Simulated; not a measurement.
# The cost of calculations on LuCu2Si2

The system is a crystal of composition LuCu2Si2. A run at the r²SCAN level (5 atoms, 10×10×10 k mesh) needed 93 s, on 2 threads of an Intel Xeon at 2.5 GHz (Skylake/Cascade Lake).

Cell: 5 atoms, space group I4/mmm, edges of 3.883, 3.883 and 5.684 Å, angles of 110°, 110° and 90°, 15.01 Å³ per atom. Single points with forces, stress, Bader charges and fields on a grid, computed with an electronic-structure code. Settings: plane waves to 500 eV with PAW; a 10×10×10 k mesh; no spin polarisation. Each one ran with 2 threads of an Intel Xeon at 2.5 GHz (Skylake/Cascade Lake).

| Method | Gap (eV) | Pressure (GPa) | Largest force (eV/Å) | Wall time |
| --- | --- | --- | --- | --- |
| PBE | none | 2.9 | 0.069 | 81 s |
| r²SCAN | none | 0.1 | 0.018 | 93 s |

No ratio is drawn from the two times, since the runs differ in settings.

The r²SCAN run was launched with `dft run input.yaml --threads 2 --pin off --max-ram 4096MiB --backend cpu --events-out ev --progress --plain --runs-dir out`.

Times are wall-clock times, each measured once on a host shared with other jobs, which makes it rough. The program was a development build of December 2026, and later builds may differ in speed. The results hold for the settings shown, and need not be converged.
